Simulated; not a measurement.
# Timings for ScF3: PBE and r²SCAN

The system is a crystal of composition ScF3. A run at the r²SCAN level (16 atoms, 6×6×4 k mesh) needed 4.7 min, on 1 thread of an Arm Neoverse V2.

Cell: 16 atoms, space group P-31c, edges of 5.342, 5.342 and 9.683 Å, angles of 90°, 90° and 120°, 14.95 Å³ per atom. Single points, computed with an electronic-structure code. Settings: a 6×6×4 k mesh; no spin polarisation. Each run used 1 thread of an Arm Neoverse V2.
- PBE (plane waves to 420 eV with PAW; started from an earlier run; also analysis of states): 37 s; gap 6.33 eV
- r²SCAN (plane waves to 500 eV with PAW; also forces, stress, bands on a path, DOS, populations and fields on a grid): 4.7 min; gap 7.02 eV, pressure −2.8 GPa, largest force 0.077 eV/Å

No ratio is drawn from the two times, since the runs differ in settings.

Starting cell: 8 atoms, space group P6_3/mmc, edges of 9.174, 9.174 and 2.877 Å, angles of 90°, 90° and 120°, 26.21 Å³ per atom. Relaxation of cell and atoms, run with an electronic-structure code. Settings: plane waves to 500 eV with PAW; a 6×6×8 k mesh; no spin polarisation. r²SCAN+rVV10 took 2.1 min on 4 threads of an Arm Neoverse V2. Result: relaxed volume 15.16 Å³/atom, gap 5.87 eV.

The r²SCAN run was launched with `dft run input.yaml --threads 1 --pin off --max-ram 2560MiB --backend cpu --events-out ev --progress --plain --runs-dir out`.

Times are wall-clock times, each measured once on a shared host, where other jobs can slow it. The program was a development build of December 2026, and later builds may differ in speed. Gaps are read on the k mesh, which can miss the band edges. Results belong to these settings; their convergence is not shown here.
